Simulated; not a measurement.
# Timings for AgCu7: PBE and r²SCAN

The system is a crystal of composition AgCu7. A run at the r²SCAN level (8 atoms, 10×10×10 k mesh) took 6.1 min, on 1 thread of an Intel Xeon at 2.5 GHz (Skylake/Cascade Lake). Every run below took under ten minutes.

Cell: 8 atoms, space group Fm-3m, edges of 5.246 Å, angles of 60°, 12.76 Å³ per atom. Single points with forces, stress, bands on a path, DOS, Bader charges, populations and fields on a grid, computed with an electronic-structure code. Settings: a 10×10×10 k mesh; no spin polarisation.

| Method | Basis | Gap (eV) | Pressure (GPa) | Wall time | Hardware |
| --- | --- | --- | --- | --- | --- |
| PBE | PAW, 420 eV | none | 0.0 | 76 s | 1 thread, Intel Xeon 6975P-C (Granite Rapids) |
| r²SCAN | PAW, 500 eV | none | −5.7 | 6.1 min | 1 thread, Intel Xeon at 2.5 GHz (Skylake/Cascade Lake) |

No ratio is drawn from the two times, since the runs differ in hardware and settings.

The r²SCAN run was launched with `dft run input.yaml --threads 1 --pin off --max-ram 2560MiB --backend cpu --events-out ev --progress --plain --runs-dir out`.

Times are wall-clock times, each measured once on a host shared with other jobs, which makes it rough. The program was a development build of December 2026, and later builds may differ in speed. The results hold for the settings shown, and need not be converged.
